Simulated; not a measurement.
How long does CCSD(T) take for C3H5ClOSi?

C3H5ClOSi (SMILES [SiH3]OC#CCCl) has 11 atoms, and is taken here as neutral and with spin multiplicity 1. A run at the CCSD(T)/def2-TZVPP level (278 basis functions) needed 4.3 min, on 4 threads of an Arm Neoverse V2. Every run below took under five minutes.

Neighbour distances include: C–Cl 1.80 Å, Si–O 1.68 Å, C–O 1.29 Å, C–C 1.20 to 1.44 Å. Single points, run with an electronic-structure code. Hardware for each run: 4 threads of an Arm Neoverse V2.

Method      Basis                       Energy (hartree)  Correlation energy (hartree)  HOMO–LUMO gap (eV)  Dipole (D)  Wall time  Notes
LDA         def2-TZVPP (278 functions)  −938.01422        –                             4.52                –           1.3 s
revPBE-D4   def2-TZVPP (278 functions)  −942.10964        –                             4.65                –           2.0 s
B97M-V      def2-TZVPP (278 functions)  −942.07088        –                             5.06                –           11 s
r²SCAN-D4   def2-TZVPP (278 functions)  −942.12165        –                             5.26                2.05        5.5 s      also forces
HSE06-D4    def2-TZVPP (278 functions)  −941.76976        –                             5.98                –           4.5 s
PBE0-D4     def2-TZVPP (278 functions)  −941.79458        –                             6.76                –           3.7 s
r²SCAN0-D4  def2-TZVPP (278 functions)  −942.08945        –                             7.19                –           6.5 s
B2PLYP      def2-TZVPP (278 functions)  −941.88653        –                             –                   –           7.5 s      14 frozen orbitals
MP2         def2-QZVPP (518 functions)  −940.98028        −1.08595                      –                   –           36 s       14 frozen orbitals
RPA@PBE     def2-TZVPP (278 functions)  −941.43870        −1.64640                      –                   –           7.0 s      14 frozen orbitals
CCSD(T)     def2-TZVPP (278 functions)  −940.96485        −1.10105                      –                   –           4.3 min    14 frozen orbitals

On like hardware and at like settings, B2PLYP/def2-TZVPP took about 5.8 times as long as LDA/def2-TZVPP, RPA@PBE/def2-TZVPP about 5.4 times and CCSD(T)/def2-TZVPP about 200 times. No ratio to LDA/def2-TZVPP is drawn for r²SCAN-D4/def2-TZVPP or MP2/def2-QZVPP, since the runs differ in settings.

The CCSD(T)/def2-TZVPP run was launched with:
    dft run in.yaml --threads 4 --pin off --events-out ev --progress --plain --max-ram 10444MiB

Times are wall-clock times, each measured once on a host shared with other jobs, which makes it rough. The program was a development build of December 2026, and later builds may differ in speed. Unless noted, its times include a search for a lower state from other starts. The results hold for the settings shown, and need not be converged.
